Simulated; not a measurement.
# Timings for CH2MgOSn: HF and r²SCAN

CH2MgOSn (SMILES O=[C]1[MgH-][SnH+]1) has 6 atoms, and is taken here as neutral and with spin multiplicity 1. A run at the r²SCAN-D4/def2-SVP level (82 basis functions) took 1.2 s, on 2 threads of an Arm Neoverse V2.

Neighbour distances include: Mg–Sn 2.68 Å, Sn–C 2.09 Å, Mg–C 2.35 Å, C–O 1.16 Å. Single points, run with an electronic-structure code. Each one ran with 2 threads of an Arm Neoverse V2.
- r²SCAN-D4 (def2-SVP, 82 functions; no search from other starts; core potential): 1.2 s; energy −528.69872 hartree
- HF (STO-3G, 48 functions): 0.32 s; energy −6272.72531 hartree

No cost ratio is given, since the runs differ in settings.

The r²SCAN-D4/def2-SVP run was launched with `dft run input.yaml --threads 2 --pin off --max-ram 4350MiB --events-out events.jsonl --progress --plain --runs-dir runs`.

Times are wall-clock times, each measured once on a shared host, where other jobs can slow it. The program was a development build of December 2026, and later builds may differ in speed. Unless noted, its times include a search for a lower state from other starts. The results hold for the settings shown, and need not be converged.
